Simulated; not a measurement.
Timings for C4H13N2OY: ωB97 and B2PLYP

C4H13N2OY has 21 atoms, and is taken here with a charge of −1 and with spin multiplicity 2. A run at the B2PLYP/def2-SVP level (194 basis functions) needed 10 s, on 4 threads of an AMD EPYC 7R13 (Zen 3). Every run below took under a minute.

Neighbour distances include: Y–O 2.03 Å, Y–N 2.16 Å, Y–C 3.15 to 3.25 Å, C–N 1.44 Å. Single points, run with an electronic-structure code. Settings: unrestricted; core potential.

Method  Basis                       Energy (hartree)  Wall time  Hardware                                            Notes
ωB97    def2-TZVPD (419 functions)  −383.45923        25 s       1 × NVIDIA H100 + 4 threads, AMD EPYC 7R13 (Zen 3)  also forces
B2PLYP  def2-SVP (194 functions)    −382.65761        10 s       4 threads, AMD EPYC 7R13 (Zen 3)                    7 frozen orbitals

No ratio is drawn from the two times, since the runs differ in hardware and settings.

The B2PLYP/def2-SVP run was launched with:
    dft run in.yaml --threads 4 --pin off --events-out ev --progress --plain --max-ram 66560MiB --backend cpu

Times are wall-clock times, each measured once on a shared host, where other jobs can slow it. Other jobs may have used the GPU too. The program was a development build of December 2026, and later builds may differ in speed. Unless noted, its times include a search for a lower state from other starts. Results belong to these settings; their convergence is not shown here.
